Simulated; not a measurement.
# What PBE and CCSD(T) cost for C2H5BN

C2H5BN (SMILES BCN=[CH+]) has 9 atoms, and is taken here with a charge of +1 and with spin multiplicity 1. A run at the CCSD(T)/def2-TZVPP level (194 basis functions) took 14 s, on 2 threads of an Intel Xeon 6975P-C (Granite Rapids). Every run below took under a minute.

Neighbour distances: C–N 1.13 to 1.42 Å, B–C 1.58 Å, C–H 1.08 to 1.10 Å, B–H 1.19 Å. Single points, run with an electronic-structure code. Settings: def2-TZVPP (194 functions). Hardware for each run: 2 threads of an Intel Xeon 6975P-C (Granite Rapids).

| Method | Energy (hartree) | Correlation energy (hartree) | HOMO–LUMO gap (eV) | Wall time | Notes |
| --- | --- | --- | --- | --- | --- |
| PBE-D4 | −158.31910 | – | – | 0.85 s |  |
| r²SCAN-D4 | −158.43324 | – | – | 1.4 s |  |
| B3LYP-D4 | −158.55225 | – | – | 1.2 s |  |
| PBE0-D4 | −158.33520 | – | 7.93 | 1.2 s |  |
| ωB97M-V | −158.46104 | – | – | 3.1 s |  |
| CCSD(T) | −158.18597 | −0.65295 | – | 14 s | 4 frozen orbitals |

On like hardware and at like settings, ωB97M-V took about 2.1 times as long as r²SCAN-D4, and CCSD(T) about 9.7 times.

The CCSD(T) run was launched with `dft run in.yaml --threads 2 --pin off --events-out ev --progress --plain --max-ram 4352MiB`.

Times are wall-clock times, each measured once on a host shared with other jobs, which makes it rough. The program was a development build of December 2026, and later builds may differ in speed. Unless noted, its times include a search for a lower state from other starts. The results hold for the settings shown, and need not be converged.
